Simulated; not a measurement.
# Timings for Ta35N60H: PBEsol, HSE06 and more

The system is a supercell of composition Ta35N60H with a charge of −1 per cell. A run at the HSE06 level (96 atoms, 1×1×1 k mesh) took 7.5 min, on 8 threads of an AMD EPYC 7R43 (Zen 3), building on an earlier run. Every run below took under ten minutes.

Cell: 96 atoms, edges of 11.632, 10.924 and 10.235 Å, angles of 90°, 90° and 110.8°, 12.67 Å³ per atom. Single points with forces, run with an electronic-structure code. Settings: a 1×1×1 k mesh; spin-polarised; total moment held. Each run used 8 threads of an AMD EPYC 7R43 (Zen 3).

| Method | Basis | Gap (eV) | Largest force (eV/Å) | Net moment (μB) | Wall time | Notes |
| --- | --- | --- | --- | --- | --- | --- |
| PBEsol | PAW (an earlier set), 420 eV | 0.51 | 0.029 | 1.00 | 9.6 s | started from an earlier run |
| r²SCAN | PAW (an earlier set), 500 eV | 0.96 | 0.549 | 1.00 | 42 s |  |
| HSE06 | PAW (an earlier set), 420 eV | 1.72 | 0.623 | 1.00 | 7.5 min | started from an earlier run; also populations, field gradients and analysis of states |

No ratio to PBEsol is drawn for r²SCAN or HSE06, since the runs differ in settings. The gap is 1.21 eV wider with HSE06 than with PBEsol.

The HSE06 run was launched with `dft run input.yaml --threads 8 --pin off --max-ram 19783MiB --backend cpu --events-out ev --progress --plain --runs-dir out`.

Each time is the wall time of a single run on a shared host, where other jobs can slow it. The program was a development build of December 2026, and later builds may differ in speed. With spin, its times can include a search for a lower state. Gaps lie between the cell's highest filled and lowest empty level on the k mesh. The results hold for the settings shown, and need not be converged.
